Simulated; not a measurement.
# GaAlSiH5OF: results and run times by method

GaAlSiH5OF has 10 atoms, and is taken here as neutral and with spin multiplicity 1. A run at the CCSD(T)/def2-SVP level (121 basis functions) finished in 14 s, on 2 threads of an Intel Xeon Platinum 8375C (Ice Lake). Every run below took under a minute.

Neighbour distances include: Ga–Al 2.93 Å, Ga–O 2.13 Å, Si–F 1.63 Å, Si–O 1.65 Å. Single points, run with an electronic-structure code. Hardware for each run: 2 threads of an Intel Xeon Platinum 8375C (Ice Lake).

| Method | Basis | Energy (hartree) | Correlation energy (hartree) | HOMO–LUMO gap (eV) | Dipole (D) | Wall time | Notes |
| --- | --- | --- | --- | --- | --- | --- | --- |
| PBE0 | def2-SVPD (172 functions) | −2633.79574 | – | 5.45 | 1.34 | 8.4 s | also forces |
| MP2 | def2-TZVPP (264 functions) | −2632.50045 | −0.91027 | – | – | 12 s | 21 frozen orbitals |
| CCSD(T) | def2-SVP (121 functions) | −2631.71628 | −0.79362 | – | – | 14 s | 21 frozen orbitals |

No ratio to PBE0/def2-SVPD is drawn for MP2/def2-TZVPP or CCSD(T)/def2-SVP, since the runs differ in settings.

The CCSD(T)/def2-SVP run was launched with `dft run input.yaml --threads 2 --pin off --max-ram 4350MiB --events-out events.jsonl --progress --plain --runs-dir runs`.

Times are wall-clock times, each measured once on a shared host, where other jobs can slow it. The times of the program are those of a development build of December 2026. Unless noted, its times include a search for a lower state from other starts. The results hold for the settings shown, and need not be converged.
